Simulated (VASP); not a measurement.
# How long does r²SCAN take for Y2Ru2O7?

The system is a periodic cell of composition Y2Ru2O7. A run at the r²SCAN level (22 atoms, 4×4×4 k mesh) finished in 44 min in VASP, with 1 MPI rank on an Intel Xeon (Emerald Rapids).

Cell: 22 atoms, space group Fd-3m, edges of 7.256 Å, angles of 60°, 12.28 Å³ per atom. Single points with forces, stress and populations, run with VASP 6.6.1. Settings: spin-polarised.
- PBE+U (plane waves to 600 eV with PAW (O, Ru_pv, Y_sv); 3×3×3 mesh; U = 2.5 eV on Ru): 9.6 min with 1 MPI rank on an Intel Xeon Platinum 8375C (Ice Lake); gap 0.46 eV, pressure −1.8 GPa, largest force 0.021 eV/Å, net moment 8.00 μB
- r²SCAN (plane waves to 580 eV with PAW (O, Ru_pv, Y_sv); 4×4×4 mesh; also field gradients): 44 min with 1 MPI rank on an Intel Xeon (Emerald Rapids); no gap, pressure −5.9 GPa, largest force 0.076 eV/Å, net moment 8.00 μB

No cost ratio is given, since the runs differ in hardware and settings. The time of r²SCAN includes a first step with PBE, which took 15 min.

Each step of the r²SCAN run was launched with `mpirun -np 1 vasp_std > vasp.out`.

Times are wall-clock times, each measured once on a host shared with other jobs, which makes it rough. Gaps are read on the k mesh, which can miss the band edges. Results belong to these settings; their convergence is not shown here.
